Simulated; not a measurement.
# CH3NSe: results and run times by method

CH3NSe has 6 atoms, and is taken here as neutral and with spin multiplicity 1. A run at the CCSD(T)/def2-TZVPP level (152 basis functions) took 34 s, on 2 threads of an Arm Neoverse V1. Every run below took under a minute.

Neighbour distances: N–Se 1.83 Å, C–N 1.28 Å, N–H 1.01 Å, C–H 1.08 Å. Single points, run with an electronic-structure code. Settings: def2-TZVPP (152 functions). Each run used 2 threads of an Arm Neoverse V1.
- PBE-D4: 1.5 s; energy −2495.74182 hartree
- r²SCAN-D4: 3.4 s; energy −2496.14463 hartree
- B3LYP-D4: 2.2 s; energy −2496.25747 hartree
- PBE0-D4: 2.2 s; energy −2495.81555 hartree, HOMO–LUMO gap 3.94 eV
- ωB97M-V: 7.5 s; energy −2496.03126 hartree
- CCSD(T) (11 frozen orbitals): 34 s; energy −2494.58011 hartree, correlation energy −0.68487 hartree

With matching settings and hardware, r²SCAN-D4 took about 2.2 times as long as PBE-D4, ωB97M-V about 5.0 times and CCSD(T) about 23 times.

The CCSD(T) run was launched with `dft run in.yaml --threads 2 --pin off --events-out ev --progress --plain --max-ram 4352MiB`.

Times are wall-clock times, each measured once on a host shared with other jobs, which makes it rough. The times of the program are those of a development build of December 2026. Unless noted, its times include a search for a lower state from other starts. The results hold for the settings shown, and need not be converged.
